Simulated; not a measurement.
# C2H3S: results and run times by method

C2H3S has 6 atoms, and is taken here as neutral and with spin multiplicity 2. A run at the CCSD(T)/def2-TZVPP level (146 basis functions) needed 51 s, on 2 threads of an Arm Neoverse V1. Every run below took under a minute.

Neighbour distances: C–S 1.69 Å, C–C 1.36 Å, C–H 1.08 to 1.09 Å. Single points, run with an electronic-structure code. Settings: def2-TZVPP (146 functions); unrestricted. Hardware for each run: 2 threads of an Arm Neoverse V1.

| Method | Energy (hartree) | Correlation energy (hartree) | Wall time | Notes |
| --- | --- | --- | --- | --- |
| PBE-D4 | −475.91679 | – | 4.1 s |  |
| r²SCAN-D4 | −476.11596 | – | 8.5 s |  |
| B3LYP-D4 | −476.21962 | – | 6.0 s |  |
| PBE0-D4 | −475.95633 | – | 6.5 s |  |
| ωB97M-V | −476.12699 | – | 23 s |  |
| CCSD(T) | −475.53992 | −0.52213 | 51 s | 7 frozen orbitals |

No ratio to PBE-D4 is drawn for the higher levels, because of different settings or searches for a lower state. ⟨S²⟩ of the unrestricted determinant reaches 0.96, against 0.75 for a pure spin state.

The CCSD(T) run was launched with `dft run in.yaml --threads 2 --pin off --events-out ev --progress --plain --max-ram 4352MiB`.

Each time is the wall time of a single run on a shared host, where other jobs can slow it. The program was a development build of December 2026, and later builds may differ in speed. Unless noted, its times include a search for a lower state from other starts. The results hold for the settings shown, and need not be converged.
